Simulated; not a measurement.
# How long does PBE0 take for TeF4?

TeF4 has 5 atoms, and is taken here as neutral and with spin multiplicity 3, which need not be its ground state. A run at the PBE0-D4/def2-TZVP level (174 basis functions) needed 3.3 s, on 4 threads of an Arm Neoverse V1.

Neighbour distances: Te–F 1.90 to 1.95 Å. Single points, run with an electronic-structure code. Settings: def2-TZVP (174 functions); unrestricted; no search from other starts; core potential. Each run used 4 threads of an Arm Neoverse V1.
- PBE-D4 (started from an earlier run): 2.0 s; energy −667.09656 hartree
- r²SCAN-D4 (started from an earlier run): 4.5 s; energy −667.40579 hartree
- PBE0-D4: 3.3 s; energy −667.07974 hartree

No ratio to PBE-D4 is drawn for r²SCAN-D4 or PBE0-D4, because of different settings or a start from an earlier run.

The PBE0-D4 run was launched with `dft run in.yaml --threads 4 --pin off --events-out ev --progress --plain --max-ram 3916MiB`.

Times are wall-clock times, each measured once on a host shared with other jobs, which makes it rough. The program was a development build of December 2026, and later builds may differ in speed. The results hold for the settings shown, and need not be converged.
